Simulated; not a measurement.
# The cost of calculations on GePH6OF

GePH6OF has 10 atoms, and is taken here as neutral and with spin multiplicity 1. A geometry optimisation at the B3LYP-D4/def2-SVP level (108 basis functions) finished in 20 s, on 2 threads of an Arm Neoverse V2.

Neighbour distances at the start include: Ge–P 2.29 Å, Ge–O 1.80 Å, Ge–H 1.53 to 1.54 Å, P–H 1.43 Å. No bond of normal length joins GePH5O and HF, which come within 2.62 Å. Geometry optimisation, computed with an electronic-structure code. Settings: def2-SVP (108 functions). B3LYP-D4 took 20 s on 2 threads of an Arm Neoverse V2. Result: energy −2596.61417 hartree, dipole 2.49 D.

Neighbour distances at the start include: Ge–P 2.30 Å, Ge–O 1.80 Å, Ge–H 1.55 to 1.56 Å, P–H 1.44 Å. No bond of normal length joins GePH5O and HF, which come within 2.10 Å. Geometry optimisation, run with an electronic-structure code. Settings: def2-SVP (108 functions). PBE-D4 took 35 s on 2 threads of an Arm Neoverse V1. Result: energy −2595.89024 hartree, dipole 2.87 D.

The B3LYP-D4 run was launched with `dft run input.yaml --threads 2 --pin off --max-ram 3072MiB --backend cpu --events-out ev --progress --plain --runs-dir out`.

Times are wall-clock times, each measured once on a host shared with other jobs, which makes it rough. The program was a development build of December 2026, and later builds may differ in speed. Unless noted, its times include a search for a lower state from other starts. Results belong to these settings; their convergence is not shown here.
